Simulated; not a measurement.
# ZrH2OCl3F at 2 levels of theory: results, times and hardware

ZrH2OCl3F has 8 atoms, and is taken here as neutral and with spin multiplicity 1. A geometry optimisation at the B3LYP/def2-SVP level (123 basis functions) finished in 28 s, on 4 threads of an Intel Xeon Platinum 8259CL (Cascade Lake). Every run below took under a minute.

Neighbour distances at the start: Zr–Cl 2.34 to 2.35 Å, Zr–O 2.02 Å, F–H 0.93 Å, O–H 0.96 Å. No bond of normal length joins ZrHOCl3 and HF, which come within 2.20 Å. Geometry optimisation, computed with an electronic-structure code. Settings: def2-SVP (123 functions); core potential. B3LYP took 28 s on 4 threads of an Intel Xeon Platinum 8259CL (Cascade Lake). Result: energy −1603.73733 hartree, dipole 3.67 D.

Neighbour distances at the start: Zr–Cl 2.36 Å, Zr–O 2.01 Å, F–H 0.91 Å, O–H 0.94 Å. No bond of normal length joins ZrHOCl3 and HF, which come within 2.21 Å. Geometry optimisation, run with an electronic-structure code. Settings: def2-SVP (123 functions); core potential. HF took 10 s on 2 threads of an AMD EPYC 9R45 (Zen 5). Result: energy −1600.25359 hartree, dipole 4.81 D.

The B3LYP run was launched with `dft run input.yaml --threads 4 --pin off --max-ram 5120MiB --backend cpu --events-out ev --progress --plain --runs-dir out`.

Times are wall-clock times, each measured once on a shared host, where other jobs can slow it. The times of the program are those of a development build of December 2026. Unless noted, its times include a search for a lower state from other starts. The results hold for the settings shown, and need not be converged.
